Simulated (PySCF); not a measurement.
# What LC-ωPBE and PBE0 cost for C6H9BO2

C6H9BO2 (SMILES C=CC[BH-]1OC=CC=[O+]1) has 18 atoms, and is taken here as neutral and with spin multiplicity 1. A TDDFT calculation at the PBE0/def2-SVPD level (258 basis functions) took 41 s in PySCF, on 1 thread of an Arm Neoverse V2. Every run below took under a minute.

Neighbour distances include: C–O 1.26 Å, B–O 1.54 to 1.55 Å, C–C 1.32 to 1.49 Å, B–C 1.64 Å. TDDFT calculations with polarisability, run with PySCF 2.14.0 (with in-house routines). Settings: density fitting.
- LC-ωPBE (pcSseg-0, 99 functions; 6 singlets and 5 triplets): 22 s on 1 thread of an Arm Neoverse V1; lowest singlet excitation 3.77 eV, HOMO–LUMO gap 8.77 eV
- PBE0 (def2-SVPD, 258 functions; 6 singlets and 2 triplets): 41 s on 1 thread of an Arm Neoverse V2; lowest singlet excitation 2.83 eV, HOMO–LUMO gap 3.94 eV

No cost ratio is given, since the runs differ in hardware and settings.

Times are wall-clock times, each measured once on a host shared with other jobs, which makes it rough. The results hold for the settings shown, and need not be converged.
